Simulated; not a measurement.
# CH6ClO2ScSi at 2 levels of theory: results, times and hardware

CH6ClO2ScSi has 12 atoms, and is taken here as neutral and with spin multiplicity 3, which need not be its ground state. A run at the BCCD(T)/def2-SVPD level (199 basis functions) needed 90 s, on one NVIDIA H100 GPU and 2 threads of an AMD EPYC 7R13 (Zen 3).

Neighbour distances include: Sc–Cl 2.11 Å, Sc–O 1.81 to 1.83 Å, Si–O 2.01 Å, C–O 1.27 Å. No bond of normal length joins CH3ClO2ScSi, H, H and H, which come within 1.41 Å. The geometry need not be a minimum. Single point, run with an electronic-structure code. Settings: def2-SVPD (199 functions); unrestricted. BCCD(T) (22 frozen orbitals) took 90 s on one NVIDIA H100 GPU and 2 threads of an AMD EPYC 7R13 (Zen 3). Result: energy −1699.65766 hartree, correlation energy −0.96079 hartree.

The T1 diagnostic reaches 0.045, so coupled cluster is less dependable here than usual.

Another geometry was used too. Neighbour distances include: Sc–Cl 2.36 Å, Sc–Si 3.51 Å, Sc–O 1.84 to 1.95 Å, Si–O 1.56 Å. The geometry need not be a minimum. Single point with forces, computed with an electronic-structure code. Settings: 6-31G (92 functions); restricted open-shell. HSE06-D3(BJ)-ATM took 50 s on 2 threads of an AMD EPYC 7R13 (Zen 3). Result: energy −1701.73859 hartree, dipole 5.45 D.

The BCCD(T)/def2-SVPD run was launched with `dft run in.yaml --threads 2 --pin off --events-out ev --progress --plain --max-ram 32768MiB --backend cuda --devices 0, --max-vram 18GiB`.

Each time is the wall time of a single run on a shared host, where other jobs can slow it. Other jobs may have used the GPU too. The times of the program are those of a development build of December 2026. Unless noted, its times include a search for a lower state from other starts. Results belong to these settings; their convergence is not shown here.
